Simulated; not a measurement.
# B2H4O5: results and run times by method

B2H4O5 has 11 atoms, and is taken here as neutral and with spin multiplicity 3, which need not be its ground state. A run at the PBE0-D4/def2-TZVP level (241 basis functions) finished in 6.5 s, on 4 threads of an Arm Neoverse V2.

Neighbour distances: O–O 1.46 Å, B–O 1.36 to 1.41 Å, O–H 0.97 to 0.98 Å, B–H 1.21 Å. Single points, run with an electronic-structure code. Settings: def2-TZVP (241 functions); unrestricted; no search from other starts. Each run used 4 threads of an Arm Neoverse V2.

| Method | Energy (hartree) | Wall time | Notes |
| --- | --- | --- | --- |
| PBE-D4 | −427.95474 | 4.1 s | started from an earlier run |
| r²SCAN-D4 | −428.20746 | 9.5 s | started from an earlier run |
| PBE0-D4 | −427.94555 | 6.5 s |  |

No ratio to PBE-D4 is drawn for r²SCAN-D4 or PBE0-D4, because of different settings or a start from an earlier run.

The PBE0-D4 run was launched with `dft run in.yaml --threads 4 --pin off --events-out ev --progress --plain --max-ram 4787MiB`.

Times are wall-clock times, each measured once on a shared host, where other jobs can slow it. The times of the program are those of a development build of December 2026. Results belong to these settings; their convergence is not shown here.
